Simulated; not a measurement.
# How long does HSE06 take for YbAl?

The system is a crystal of composition YbAl. A run at the HSE06 level (2 atoms, 6×6×6 k mesh) finished in 35 s, on 2 threads of an Arm Neoverse V1. Every run below took under a minute.

Cell: 2 atoms, space group Pm-3m, edges of 3.623 Å, angles of 90°, 23.78 Å³ per atom. Single points with forces and stress, computed with an electronic-structure code. Settings: no spin polarisation. Each one ran with 2 threads of an Arm Neoverse V1.

| Method | Basis | k mesh | Gap (eV) | Pressure (GPa) | Wall time | Notes |
| --- | --- | --- | --- | --- | --- | --- |
| PBE | PAW, 420 eV | 10×10×10 | none | 0.0 | 2.0 s |  |
| r²SCAN | PAW, 500 eV | 10×10×10 | none | −0.9 | 6.8 s | also populations and fields on a grid |
| HSE06 | PAW, 420 eV | 6×6×6 | none | 2.4 | 35 s | also populations and fields on a grid |

No ratio to PBE is drawn for r²SCAN or HSE06, since the runs differ in settings.

The HSE06 run was launched with `dft run input.yaml --threads 2 --pin off --max-ram 2662MiB --backend cpu --events-out ev --progress --plain --runs-dir out`.

Each time is the wall time of a single run on a host shared with other jobs, which makes it rough. The program was a development build of December 2026, and later builds may differ in speed. The results hold for the settings shown, and need not be converged.
